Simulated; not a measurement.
# How long does HSE06 take for Hf4Si3O16?

The system is a supercell of composition Hf4Si3O16. A run at the HSE06 level (23 atoms, 1×1×1 shifted k mesh) took 30 s, on one NVIDIA H100 GPU and 2 threads of an AMD EPYC 7R13 (Zen 3). Every run below took under a minute.

Cell: 23 atoms, edges of 6.645, 6.645 and 6.014 Å, angles of 90°, 11.55 Å³ per atom. Single points with forces, run with an electronic-structure code. Settings: no spin polarisation. Hardware for each run: one NVIDIA H100 GPU and 2 threads of an AMD EPYC 7R13 (Zen 3).
- PBE (plane waves to 420 eV with PAW; 2×2×2 shifted mesh): 10 s; gap 0.01 eV, largest force 0.244 eV/Å
- r²SCAN (plane waves to 500 eV with PAW; 1×1×1 shifted mesh): 8.9 s; gap 0.13 eV, largest force 0.372 eV/Å
- HSE06 (plane waves to 420 eV with PAW; 1×1×1 shifted mesh): 30 s; gap 0.87 eV, largest force 1.158 eV/Å

No ratio to PBE is drawn for r²SCAN or HSE06, since the runs differ in settings. At one k point in this cell, the results of HSE06 may be off.

Each time is the wall time of a single run on a host shared with other jobs, which makes it rough. Other jobs may have used the GPU too. The times of the program are those of a development build of December 2026. Gaps lie between the cell's highest filled and lowest empty level on the k mesh. The 1×1×1 mesh is coarse, and a denser one would cost more. Results belong to these settings; their convergence is not shown here.
